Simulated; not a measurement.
# Co34Ge at 3 levels of theory: results, times and hardware

The system is a supercell of composition Co34Ge. A run at the r²SCAN level (35 atoms, 2×2×2 k mesh) finished in 4.4 min, on one NVIDIA H100 GPU and 2 threads of an AMD EPYC 7R13 (Zen 3).

Cell: 35 atoms, edges of 7.477, 7.477 and 8.065 Å, angles of 90°, 90° and 120°, 11.16 Å³ per atom. Single points with forces, run with an electronic-structure code. Settings: a 2×2×2 k mesh; spin-polarised. Each run used one NVIDIA H100 GPU and 2 threads of an AMD EPYC 7R13 (Zen 3).

| Method | Basis | Gap (eV) | Largest force (eV/Å) | Net moment (μB) | Wall time |
| --- | --- | --- | --- | --- | --- |
| LDA | PAW (an earlier set), 420 eV | none | 0.216 | 52.46 | 29 s |
| PBEsol | PAW (an earlier set), 420 eV | none | 0.110 | 53.01 | 43 s |
| r²SCAN | PAW (an earlier set), 500 eV | none | 0.219 | 57.82 | 4.4 min |

No ratio to LDA is drawn for r²SCAN, since the runs differ in settings.

Times are wall-clock times, each measured once on a host shared with other jobs, which makes it rough. Other jobs may have used the GPU too. The times of the program are those of a development build of December 2026. With spin, its times can include a search for a lower state. The 2×2×2 mesh is coarse, and a denser one would cost more. Some runs may not have reached the lowest state. Results belong to these settings; their convergence is not shown here.
